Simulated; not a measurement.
How long does CCSD(T) take for Sn2Te3?

Sn2Te3 has 5 atoms, and is taken here as neutral and with spin multiplicity 1. A run at the CCSD(T)/def2-SVP level (130 basis functions) took 48 s, on 4 threads of an Arm Neoverse V2, building on an earlier run. Every run below took under a minute.

Neighbour distances: Te–Te 2.76 Å, Sn–Te 2.55 to 3.18 Å, Sn–Sn 2.88 Å. Single points, computed with an electronic-structure code. Settings: no search from other starts. Each one ran with 4 threads of an Arm Neoverse V2.

Method      Basis                      Energy (hartree)  Correlation energy (hartree)  HOMO–LUMO gap (eV)  Dipole (D)  Wall time  Notes
LDA         def2-TZVP (250 functions)  −1231.07936       –                             1.61                –           2.3 s      core potential; started from an earlier run
PBE-D4      def2-TZVP (250 functions)  −1232.87636       –                             1.66                4.53        4.5 s      core potential; started from an earlier run; also forces
r²SCAN-D4   def2-TZVP (250 functions)  −1233.35150       –                             1.92                –           9.0 s      core potential; started from an earlier run
HF          STO-3G (135 functions)     −31568.17160      –                             8.34                –           4.7 s
LC-ωPBE     def2-TZVP (250 functions)  −1232.97875       –                             7.13                –           7.0 s      core potential; started from an earlier run
PBE0-D4     def2-TZVP (250 functions)  −1232.93086       –                             3.20                –           10 s       core potential; started from an earlier run
r²SCAN0-D4  def2-TZVP (250 functions)  −1233.20636       –                             3.35                –           13 s       core potential; started from an earlier run
MP2         def2-TZVP (250 functions)  −1229.88739       −2.01603                      –                   –           11 s       20 frozen orbitals; core potential; started from an earlier run
CCSD(T)     def2-SVP (130 functions)   −1228.42423       −0.59906                      –                   –           48 s       20 frozen orbitals; core potential; started from an earlier run

No ratio to PBE-D4/def2-TZVP is drawn for the higher levels, since the runs differ in settings.

The CCSD(T)/def2-SVP run was launched with:
    dft run in.yaml --threads 4 --pin off --events-out ev --progress --plain --max-ram 4787MiB

Times are wall-clock times, each measured once on a shared host, where other jobs can slow it. The times of the program are those of a development build of December 2026. Results belong to these settings; their convergence is not shown here.
